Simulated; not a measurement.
# The cost of calculations on Li10

Li10 has 10 atoms, and is taken here with a charge of −1 and with spin multiplicity 2. A run at the PBE0/def2-TZVPD level (170 basis functions) finished in 9.5 s, on 4 threads of an AMD EPYC 9B14, building on an earlier run. Every run below took under ten seconds.

Neighbour distances: Li–Li 2.87 to 3.14 Å. Single points, run with an electronic-structure code. Settings: def2-TZVPD (170 functions); unrestricted; no search from other starts; started from an earlier run. Hardware for each run: 4 threads of an AMD EPYC 9B14.
- PBE: 7.0 s; energy −75.01084 hartree
- PBE0: 9.5 s; energy −75.04624 hartree

No ratio is drawn from the two times, because of a start from an earlier run. The highest filled level lies above zero in at least one run, where the extra charge is then held only by the finite basis.

The PBE0 run was launched with `dft run in.yaml --threads 4 --pin off --events-out ev --progress --plain --max-ram 3916MiB`.

Times are wall-clock times, each measured once on a shared host, where other jobs can slow it. The program was a development build of December 2026, and later builds may differ in speed. Results belong to these settings; their convergence is not shown here.
